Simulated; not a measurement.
CH2FN: results and run times by method

CH2FN has 5 atoms, and is taken here with a charge of +1 and with spin multiplicity 2. A run at the CCSD(T)/def2-TZVPP level (121 basis functions) finished in 23 s, on 2 threads of an Arm Neoverse V2.

Neighbour distances: C–F 1.33 Å, C–N 1.24 Å, N–H 1.02 Å, C–H 1.09 Å. Single points, computed with an electronic-structure code. Settings: unrestricted. Each one ran with 2 threads of an Arm Neoverse V2.

Method     Basis                       Energy (hartree)  Correlation energy (hartree)  Wall time  Notes
PBE-D4     def2-TZVPP (121 functions)  −193.34111        –                             1.8 s
r²SCAN-D4  def2-TZVPP (121 functions)  −193.45210        –                             6.0 s
B3LYP-D4   def2-TZVPP (121 functions)  −193.54437        –                             3.2 s
PBE0-D4    def2-TZVPP (121 functions)  −193.33830        –                             2.2 s
ωB97M-V    def2-TZVPP (121 functions)  −193.48005        –                             12 s
B2PLYP     def2-TZVPP (121 functions)  −193.41139        –                             3.1 s      3 frozen orbitals
MP2        def2-QZVPP (231 functions)  −193.20889        −0.59481                      10 s       3 frozen orbitals
CCSD(T)    def2-TZVPP (121 functions)  −193.20034        −0.59467                      23 s       3 frozen orbitals

No ratio to PBE-D4/def2-TZVPP is drawn for the higher levels, because of different settings or searches for a lower state.

The CCSD(T)/def2-TZVPP run was launched with:
    dft run in.yaml --threads 2 --pin off --events-out ev --progress --plain --max-ram 4352MiB

Each time is the wall time of a single run on a host shared with other jobs, which makes it rough. The program was a development build of December 2026, and later builds may differ in speed. Unless noted, its times include a search for a lower state from other starts. Results belong to these settings; their convergence is not shown here.
